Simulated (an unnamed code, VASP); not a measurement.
# How long does HSE06 take for B17SnN18?

The system is a supercell of composition B17SnN18 with a charge of −1 per cell. A run at the HSE06 level (36 atoms, 1×1×1 shifted k mesh) finished in 8.6 s in the unnamed code, on 8 threads of an Intel Xeon Platinum 8488C (Sapphire Rapids), building on an earlier run.

Cell: 36 atoms, edges of 7.465, 7.465 and 6.495 Å, angles of 90°, 90° and 120°, 8.71 Å³ per atom. Single points with forces, run with the unnamed code. Settings: a 1×1×1 shifted k mesh; no spin polarisation. Hardware for each run: 8 threads of an Intel Xeon Platinum 8488C (Sapphire Rapids).
- PBE (plane waves to 550 eV with PAW (an earlier set)): 1.6 s; gap 2.75 eV, largest force 0.030 eV/Å
- r²SCAN (plane waves to 500 eV with PAW (an earlier set)): 2.1 s; gap 3.12 eV, largest force 0.481 eV/Å
- HSE06 (plane waves to 420 eV with PAW (an earlier set); started from an earlier run; also populations and analysis of states): 8.6 s; gap 3.82 eV, largest force 0.626 eV/Å

No ratio to PBE is drawn for r²SCAN or HSE06, since the runs differ in settings.

The cell is the same as above. Single points with forces and stress, computed with VASP 6.6.1. Settings: a 1×1×1 shifted k mesh; no spin polarisation; symmetry off.
- PBE (plane waves to 520 eV with PAW (B, N, Sn_d)): largest force 0.030 eV/Å
- r²SCAN (plane waves to 580 eV with PAW (B, N, Sn_d)): largest force 0.395 eV/Å
- HSE06 (plane waves to 520 eV with PAW (B, N, Sn_d); PRECFOCK = Fast): largest force 0.580 eV/Å

The HSE06 (unnamed code) run was launched with `dft run input.yaml --threads 8 --pin off --max-ram 18841MiB --backend cpu --events-out ev --progress --plain --runs-dir out`.

Each time is the wall time of a single run on a shared host, where other jobs can slow it. The unnamed code was a development build of December 2026, and later builds may differ in speed. Gaps lie between the cell's highest filled and lowest empty level on the k mesh. The 1×1×1 mesh is coarse, and a denser one would cost more. The results hold for the settings shown, and need not be converged.
